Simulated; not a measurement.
# Timings for BSiNH5F3: r²SCAN, CCSD(T) and more

BSiNH5F3 (SMILES F[SiH2][NH2+][BH-](F)F) has 11 atoms, and is taken here as neutral and with spin multiplicity 1. A run at the CCSD(T)/def2-SVP level (113 basis functions) finished in 14 s, on 2 threads of an Intel Xeon Platinum 8259CL (Cascade Lake). Every run below took under a minute.

Neighbour distances include: Si–F 1.63 Å, Si–N 1.83 Å, B–F 1.37 to 1.43 Å, B–N 1.64 Å. Single points, run with an electronic-structure code. Each run used 2 threads of an Intel Xeon Platinum 8259CL (Cascade Lake).
- MP2 (def2-TZVPP, 267 functions; 10 frozen orbitals): 7.8 s; energy −670.90588 hartree, correlation energy −1.20678 hartree
- CCSD(T) (def2-SVP, 113 functions; 10 frozen orbitals): 14 s; energy −670.09883 hartree, correlation energy −0.98111 hartree

No cost ratio is given, since the runs differ in settings.

Another geometry was used too. Neighbour distances include: Si–F 1.62 Å, Si–N 1.81 Å, B–F 1.36 to 1.41 Å, B–N 1.65 Å. Single point, computed with an electronic-structure code. Settings: def2-SVP (113 functions); no search from other starts. r²SCAN-D4 took 2.0 s on 2 threads of an Intel Xeon Platinum 8259CL (Cascade Lake). Result: energy −671.25540 hartree, HOMO–LUMO gap 7.17 eV.

The CCSD(T)/def2-SVP run was launched with `dft run input.yaml --threads 2 --pin off --max-ram 5220MiB --events-out events.jsonl --progress --plain --runs-dir runs`.

Each time is the wall time of a single run on a shared host, where other jobs can slow it. The times of the program are those of a development build of December 2026. Unless noted, its times include a search for a lower state from other starts. The results hold for the settings shown, and need not be converged.
